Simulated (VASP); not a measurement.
# What PBE and PBE0 cost for CeOBr

The system is a crystal of composition CeOBr. A run at the PBE0 level (6 atoms, 3×3×2 k mesh) took 29 min in VASP, with 1 MPI rank on an Intel Xeon Platinum 8488C (Sapphire Rapids).

Cell: 6 atoms, space group P4/nmm, edges of 4.128, 4.128 and 6.968 Å, angles of 90°, 19.79 Å³ per atom. Single point with forces and stress, computed with VASP 6.6.1. Settings: plane waves to 520 eV with PAW (Br, Ce, O); a 3×3×2 k mesh; no spin polarisation. PBE0 took 29 min with 1 MPI rank on an Intel Xeon Platinum 8488C (Sapphire Rapids). Result: no gap, pressure −2.7 GPa, largest force 1.686 eV/Å.

The forces show that the atoms are well away from equilibrium. The time of PBE0 includes a first step with PBE, which took 34 s.

Another cell: 6 atoms, space group P4/nmm, edges of 4.187, 4.187 and 7.021 Å, angles of 90°, 20.51 Å³ per atom. Single point with forces and stress, run with VASP 6.6.1. Settings: plane waves to 600 eV with PAW (Br, Ce, O); a 4×4×3 shifted k mesh; no spin polarisation. PBE took 55 s with 1 MPI rank on an AMD EPYC 7R43 (Zen 3). Result: no gap, pressure −2.8 GPa, largest force 1.219 eV/Å.

The forces show that the atoms are well away from equilibrium.

Each step of the PBE0 run was launched with `mpirun -np 1 vasp_std > vasp.out`.

Times are wall-clock times, each measured once on a shared host, where other jobs can slow it. The 3×3×2 mesh is coarse, and a denser one would cost more. The results hold for the settings shown, and need not be converged.
